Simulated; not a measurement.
# Li16Nb16O48F at 3 levels of theory: results, times and hardware

The system is a supercell of composition Li16Nb16O48F. A run at the HSE06 level (81 atoms, 1×1×1 k mesh) took 2.0 min, on 8 threads of an Intel Xeon 6975P-C (Granite Rapids), building on an earlier run. Every run below took under five minutes.

Cell: 81 atoms, edges of 11.101 Å, angles of 55.7°, 10.76 Å³ per atom. Single points with forces, run with an electronic-structure code. Settings: a 1×1×1 k mesh; spin-polarised; total moment held. Each run used 8 threads of an Intel Xeon 6975P-C (Granite Rapids).

| Method | Basis | Gap (eV) | Largest force (eV/Å) | Net moment (μB) | Wall time | Notes |
| --- | --- | --- | --- | --- | --- | --- |
| PBE | PAW (an earlier set), 420 eV | 1.29 | 0.027 | 1.00 | 4.0 s | started from an earlier run |
| r²SCAN | PAW (an earlier set), 500 eV | 2.02 | 0.203 | 1.00 | 17 s |  |
| HSE06 | PAW (an earlier set), 420 eV | 3.47 | 0.647 | 1.00 | 2.0 min | started from an earlier run; also populations, field gradients and analysis of states |

No ratio to PBE is drawn for r²SCAN or HSE06, since the runs differ in settings. The gap is 2.18 eV wider with HSE06 than with PBE.

The HSE06 run was launched with `dft run input.yaml --threads 8 --pin off --max-ram 18841MiB --backend cpu --events-out ev --progress --plain --runs-dir out`.

Times are wall-clock times, each measured once on a host shared with other jobs, which makes it rough. The program was a development build of December 2026, and later builds may differ in speed. With spin, its times can include a search for a lower state. Gaps lie between the cell's highest filled and lowest empty level on the k mesh. The 1×1×1 mesh is coarse, and a denser one would cost more. Results belong to these settings; their convergence is not shown here.
